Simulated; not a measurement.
How long does CCSD(T) take for SiH2TeO?

SiH2TeO has 5 atoms, and is taken here as neutral and with spin multiplicity 1. A run at the CCSD(T)/def2-TZVPP level (151 basis functions) needed 53 s, on 2 threads of an Arm Neoverse V1. Every run below took under a minute.

Neighbour distances: Si–Te 2.37 Å, Te–O 1.82 Å, Si–H 1.48 Å. Single points, computed with an electronic-structure code. Settings: def2-TZVPP (151 functions); core potential. Each one ran with 2 threads of an Arm Neoverse V1.

Method     Energy (hartree)  Correlation energy (hartree)  HOMO–LUMO gap (eV)  Wall time  Notes
PBE-D4     −633.69502        –                             –                   2.5 s
r²SCAN-D4  −633.95770        –                             –                   4.7 s
B3LYP-D4   −634.02873        –                             –                   3.9 s
PBE0-D4    −633.71925        –                             3.32                3.8 s
ωB97M-V    −633.82521        –                             –                   13 s
CCSD(T)    −632.75304        −0.85517                      –                   53 s       10 frozen orbitals

At the same numerical settings on the same kind of machine, r²SCAN-D4 took about 1.9 times as long as PBE-D4, ωB97M-V about 5.1 times and CCSD(T) about 21 times.

The CCSD(T) run was launched with:
    dft run in.yaml --threads 2 --pin off --events-out ev --progress --plain --max-ram 4352MiB

Each time is the wall time of a single run on a shared host, where other jobs can slow it. The program was a development build of December 2026, and later builds may differ in speed. Unless noted, its times include a search for a lower state from other starts. The results hold for the settings shown, and need not be converged.
